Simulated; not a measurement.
# How long does CCSD(T) take for C2H14Ge2Si7?

C2H14Ge2Si7 has 25 atoms, and is taken here as neutral and with spin multiplicity 1. A run at the CCSD(T)/def2-TZVP level (446 basis functions) took 61 s, on one NVIDIA H100 GPU and 4 threads of an AMD EPYC 7R13 (Zen 3).

Neighbour distances include: Ge–Ge 2.46 Å, Ge–Si 2.38 Å, Ge–C 1.97 Å, Si–Si 2.35 to 2.36 Å. Single points, computed with an electronic-structure code. Hardware for each run: one NVIDIA H100 GPU and 4 threads of an AMD EPYC 7R13 (Zen 3).

| Method | Basis | Energy (hartree) | Dipole (D) | Wall time | Notes |
| --- | --- | --- | --- | --- | --- |
| LDA | def2-TZVPP | −6250.04895 | 1.04 | 3.7 s | also forces |
| PBE-D4 | def2-TZVPP | −6263.49665 | 1.15 | 4.4 s | also forces |
| B97M-V | def2-TZVPP | −6263.95130 | 1.42 | 7.3 s | also forces |
| r²SCAN-D4 | def2-TZVPP | −6265.00280 | 1.11 | 4.7 s | also forces |
| B3LYP-D4 | def2-TZVPP | −6265.52465 | 1.08 | 5.1 s | also forces |
| PBE0-D4 | def2-TZVPP | −6263.81297 | 1.13 | 5.3 s | also forces |
| ωB97M-V | def2-TZVPP | −6264.79337 | 1.10 | 9.1 s | also forces |
| B2PLYP | def2-TZVPP | −6263.55391 | – | 7.3 s |  |
| MP2 | def2-TZVPP | −6258.93170 | – | 5.3 s |  |
| CCSD(T) | def2-TZVP (446 functions) | −6259.08527 | – | 61 s |  |

No ratio to PBE-D4/def2-TZVPP is drawn for the higher levels, because of different settings or a GPU on a shared host.

Each time is the wall time of a single run on a shared host, where other jobs can slow it. Other jobs may have used the GPU too. The times of the program are those of a development build of December 2026. Unless noted, its times include a search for a lower state from other starts. Results belong to these settings; their convergence is not shown here.
